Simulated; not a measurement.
# Timings for Rb2CrTlF6: PBE and r²SCAN

The system is a crystal of composition Rb2CrTlF6. A run at the r²SCAN level (10 atoms, 6×6×6 k mesh) took 2.5 min, on 2 threads of an Intel Xeon at 2.5 GHz (Skylake/Cascade Lake). Every run below took under five minutes.

Cell: 10 atoms, space group Fm-3m, edges of 6.488 Å, angles of 60°, 19.31 Å³ per atom. Single points with forces, stress, Bader charges, populations and fields on a grid, computed with an electronic-structure code. Settings: plane waves to 500 eV with PAW; a 6×6×6 k mesh; spin-polarised. Hardware for each run: 2 threads of an Intel Xeon at 2.5 GHz (Skylake/Cascade Lake).
- PBE: 1.9 min; gap 2.24 eV, pressure −0.1 GPa, largest force 0.115 eV/Å, net moment 3.00 μB
- r²SCAN: 2.5 min; gap 3.40 eV, pressure −2.5 GPa, largest force 0.324 eV/Å, net moment 3.00 μB

No cost ratio is given, since the runs differ in settings. The gap is 1.16 eV wider with r²SCAN than with PBE.

The r²SCAN run was launched with `dft run input.yaml --threads 2 --pin off --max-ram 4096MiB --backend cpu --events-out ev --progress --plain --runs-dir out`.

Times are wall-clock times, each measured once on a shared host, where other jobs can slow it. The program was a development build of December 2026, and later builds may differ in speed. With spin, its times can include a search for a lower state. Gaps are read on the k mesh, which can miss the band edges. Results belong to these settings; their convergence is not shown here.
